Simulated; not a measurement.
# PtS2: results and run times by method

The system is a crystal of composition PtS2. A relaxation of cell and atoms at the r²SCAN+rVV10 level (6 atoms, 6×6×4 k mesh) needed 1.8 min, on 2 threads of an Arm Neoverse V1.

Starting cell: 6 atoms, space group C2/c, edges of 4.705, 4.705 and 5.717 Å, angles of 109.1°, 109.1° and 87.6°, 18.77 Å³ per atom. Relaxation of cell and atoms, run with an electronic-structure code. Settings: plane waves to 500 eV with PAW; a 6×6×4 k mesh; no spin polarisation. r²SCAN+rVV10 took 1.8 min on 2 threads of an Arm Neoverse V1. Result: relaxed volume 19.00 Å³/atom, no gap.

Starting cell: 6 atoms, edges of 4.693, 4.736 and 5.574 Å, angles of 107.9°, 107.6° and 87.5°, 18.70 Å³ per atom. Relaxation of cell and atoms, computed with an electronic-structure code. Settings: plane waves to 420 eV with PAW; a 4×4×4 k mesh; no spin polarisation. PBEsol took 71 s on 2 threads of an Arm Neoverse V1. Result: relaxed volume 18.81 Å³/atom, no gap.

The r²SCAN+rVV10 run was launched with `dft run input.yaml --threads 2 --pin off --max-ram 2211MiB --backend cpu --events-out ev --progress --plain --runs-dir out`.

Each time is the wall time of a single run on a host shared with other jobs, which makes it rough. The times of the program are those of a development build of December 2026. The results hold for the settings shown, and need not be converged.
